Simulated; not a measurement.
# C2H3CuFN: results and run times by method

C2H3CuFN has 8 atoms, and is taken here with a charge of +1 and with spin multiplicity 2. A run at the PBE0-D4/def2-TZVP level (187 basis functions) needed 10 s, on 4 threads of an Arm Neoverse V2, building on an earlier run. Every run below took under a minute.

Neighbour distances include: Cu–F 1.75 Å, Cu–N 1.79 Å, C–N 1.17 Å, C–C 1.45 Å. Single points, computed with an electronic-structure code. Settings: def2-TZVP (187 functions); unrestricted; no search from other starts; started from an earlier run. Each one ran with 4 threads of an Arm Neoverse V2.
- PBE-D4: 23 s; energy −1872.45213 hartree
- r²SCAN-D4: 15 s; energy −1872.82391 hartree
- PBE0-D4: 10 s; energy −1872.45230 hartree

No ratio to PBE-D4 is drawn for r²SCAN-D4 or PBE0-D4, because of a start from an earlier run.

The PBE0-D4 run was launched with `dft run in.yaml --threads 4 --pin off --events-out ev --progress --plain --max-ram 3916MiB`.

Times are wall-clock times, each measured once on a host shared with other jobs, which makes it rough. The program was a development build of December 2026, and later builds may differ in speed. Results belong to these settings; their convergence is not shown here.
